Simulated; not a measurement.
# How long does CCSD(T) take for C4H5BOS?

C4H5BOS (SMILES Bc1ccsc1O) has 12 atoms, and is taken here as neutral and with spin multiplicity 1. A run at the CCSD(T)/def2-SVP level (127 basis functions) took 40 s, on 2 threads of an Intel Xeon at 2.5 GHz (Skylake/Cascade Lake).

Neighbour distances include: C–S 1.74 to 1.76 Å, C–O 1.33 Å, C–C 1.37 to 1.45 Å, B–C 1.51 Å. Single points, computed with an electronic-structure code. Hardware for each run: 2 threads of an Intel Xeon at 2.5 GHz (Skylake/Cascade Lake).
- MP2 (def2-TZVPP, 298 functions; 11 frozen orbitals): 28 s; energy −652.67585 hartree, correlation energy −1.14208 hartree
- CCSD(T) (def2-SVP, 127 functions; 11 frozen orbitals): 40 s; energy −652.10964 hartree, correlation energy −1.00519 hartree

No ratio is drawn from the two times, since the runs differ in settings.

Another geometry was used too. Neighbour distances include: C–S 1.73 to 1.74 Å, C–O 1.34 Å, C–C 1.35 to 1.43 Å, B–C 1.52 Å. Single point, computed with an electronic-structure code. Settings: def2-SVP (127 functions); no search from other starts. r²SCAN-D4 took 7.5 s on 2 threads of an Intel Xeon at 2.5 GHz (Skylake/Cascade Lake). Result: energy −653.18814 hartree, HOMO–LUMO gap 3.40 eV.

The CCSD(T)/def2-SVP run was launched with `dft run input.yaml --threads 2 --pin off --max-ram 5220MiB --events-out events.jsonl --progress --plain --runs-dir runs`.

Each time is the wall time of a single run on a host shared with other jobs, which makes it rough. The program was a development build of December 2026, and later builds may differ in speed. Unless noted, its times include a search for a lower state from other starts. Results belong to these settings; their convergence is not shown here.
